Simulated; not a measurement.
# The cost of calculations on C2H3F2NSi

C2H3F2NSi has 9 atoms, and is taken here with a charge of +1 and with spin multiplicity 2. A run at the RPA@HSE06/cc-pVTZ level (226 basis functions) took 8.0 s, on 4 threads of an Intel Xeon 6975P-C (Granite Rapids). Every run below took under ten seconds.

Neighbour distances include: Si–F 1.59 Å, Si–C 1.85 to 1.88 Å, C–F 1.36 Å, C–N 1.26 Å. Single points, computed with an electronic-structure code. Settings: unrestricted. Each one ran with 4 threads of an Intel Xeon 6975P-C (Granite Rapids).

| Method | Basis | Energy (hartree) | Correlation energy (hartree) | Wall time | Notes |
| --- | --- | --- | --- | --- | --- |
| r²SCAN0 | STO-3G (37 functions) | −613.52885 | – | 1.3 s |  |
| r²SCANh-D3(BJ) | def2-mTZVP (126 functions) | −621.48603 | – | 1.9 s | no search from other starts |
| RPA@HSE06 | cc-pVTZ (226 functions) | −621.07841 | −1.62210 | 8.0 s | 10 frozen orbitals |

No ratio to r²SCAN0/STO-3G is drawn for RPA@HSE06/cc-pVTZ, since the runs differ in settings.

The RPA@HSE06/cc-pVTZ run was launched with `dft run in.yaml --threads 4 --pin off --events-out ev --progress --plain --max-ram 10444MiB`.

Each time is the wall time of a single run on a shared host, where other jobs can slow it. The program was a development build of December 2026, and later builds may differ in speed. Unless noted, its times include a search for a lower state from other starts. Results belong to these settings; their convergence is not shown here.
